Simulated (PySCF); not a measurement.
# C2H6Sb: results and run times by method

C2H6Sb (SMILES [CH3][Sb][CH3]) has 9 atoms, and is taken here as neutral and with spin multiplicity 2. A run at the PBE0/def2-SVP level (84 basis functions) finished in 53 s in PySCF, on 1 thread of an Arm Neoverse V1. Every run below took under ten minutes.

Neighbour distances: C–Sb 2.16 Å, C–H 1.09 Å. Single points, run with PySCF 2.14.0. Settings: unrestricted. Each run used 1 thread of an Arm Neoverse V1.

| Method | Basis | Energy (hartree) | Correlation energy (hartree) | Dipole (D) | Wall time | Notes |
| --- | --- | --- | --- | --- | --- | --- |
| PBE | def2-SVP (84 functions) | −319.85846 | – | 0.82 | 49 s | core potential; also forces |
| r²SCAN | def2-TZVP (148 functions) | −320.12749 | – | 0.84 | 4.9 min | core potential; also forces |
| HF | def2-SVP (84 functions) | −318.40905 | – | 0.80 | 7.5 s | core potential; also forces |
| PBE0 | def2-SVP (84 functions) | −319.89130 | – | 0.81 | 53 s | core potential; also forces |
| CCSD(T) | STO-3G (43 functions) | −6329.84639 | −0.17462 | – | 1.9 s | 20 frozen orbitals |

At the same numerical settings on the same kind of machine, PBE0/def2-SVP took about 1.1 times as long as PBE/def2-SVP. No ratio to PBE/def2-SVP is drawn for r²SCAN/def2-TZVP or CCSD(T)/STO-3G, since the runs differ in settings.

The PBE0/def2-SVP run was launched with `OMP_NUM_THREADS=1 python calc.py`.

Each time is the wall time of a single run on a host shared with other jobs, which makes it rough. The results hold for the settings shown, and need not be converged.
